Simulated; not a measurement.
# The cost of calculations on InHSeO

InHSeO (SMILES [OH][In+][Se-]) has 4 atoms, and is taken here as neutral and with spin multiplicity 3, which need not be its ground state. A run at the PBE0/def2-TZVPD level (162 basis functions) needed 38 s, on 1 thread of an Arm Neoverse V2. Every run below took under a minute.

Neighbour distances: In–Se 2.80 Å, In–O 1.97 Å, O–H 0.95 Å. Single points, run with an electronic-structure code. Settings: unrestricted. Each run used 1 thread of an Arm Neoverse V2.

| Method | Basis | Energy (hartree) | Wall time | Notes |
| --- | --- | --- | --- | --- |
| r²SCAN-D4 | def2-SVP (77 functions) | −2667.17867 | 8.1 s | no search from other starts; core potential |
| HF | STO-3G (51 functions) | −8130.84058 | 9.0 s |  |

No ratio is drawn from the two times, since the runs differ in settings.

Another geometry was used too. Neighbour distances: In–Se 2.34 Å, In–O 1.99 Å, O–H 0.97 Å. Single point, computed with an electronic-structure code. Settings: def2-TZVPD (162 functions); unrestricted; core potential. PBE0 took 38 s on 1 thread of an Arm Neoverse V2. Result: energy −2667.15227 hartree.

The PBE0/def2-TZVPD run was launched with `dft run input.yaml --threads 1 --pin off --max-ram 2610MiB --events-out events.jsonl --progress --plain --runs-dir runs`.

Each time is the wall time of a single run on a host shared with other jobs, which makes it rough. The times of the program are those of a development build of December 2026. Unless noted, its times include a search for a lower state from other starts. Results belong to these settings; their convergence is not shown here.
